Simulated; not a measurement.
CHCl2 at 6 levels of theory: results, times and hardware

CHCl2 has 4 atoms, and is taken here with a charge of +1 and with spin multiplicity 1. A run at the CCSD(T)/def2-TZVPP level (129 basis functions) finished in 7.0 s, on 2 threads of an Arm Neoverse V1.

Neighbour distances: C–Cl 1.59 to 2.13 Å, Cl–H 1.30 Å. Single points, run with an electronic-structure code. Settings: def2-TZVPP (129 functions). Hardware for each run: 2 threads of an Arm Neoverse V1.

Method     Energy (hartree)  Correlation energy (hartree)  HOMO–LUMO gap (eV)  Wall time  Notes
PBE-D4     −958.27167        –                             –                   0.96 s
r²SCAN-D4  −958.60122        –                             –                   1.9 s
B3LYP-D4   −958.71676        –                             –                   1.2 s
PBE0-D4    −958.33221        –                             4.81                1.2 s
ωB97M-V    −958.62212        –                             –                   3.8 s
CCSD(T)    −957.62334        −0.58995                      –                   7.0 s      11 frozen orbitals

On like hardware and at like settings, ωB97M-V took about 2.0 times as long as r²SCAN-D4, and CCSD(T) about 3.7 times.

The CCSD(T) run was launched with:
    dft run in.yaml --threads 2 --pin off --events-out ev --progress --plain --max-ram 4352MiB

Each time is the wall time of a single run on a host shared with other jobs, which makes it rough. The program was a development build of December 2026, and later builds may differ in speed. Unless noted, its times include a search for a lower state from other starts. Results belong to these settings; their convergence is not shown here.
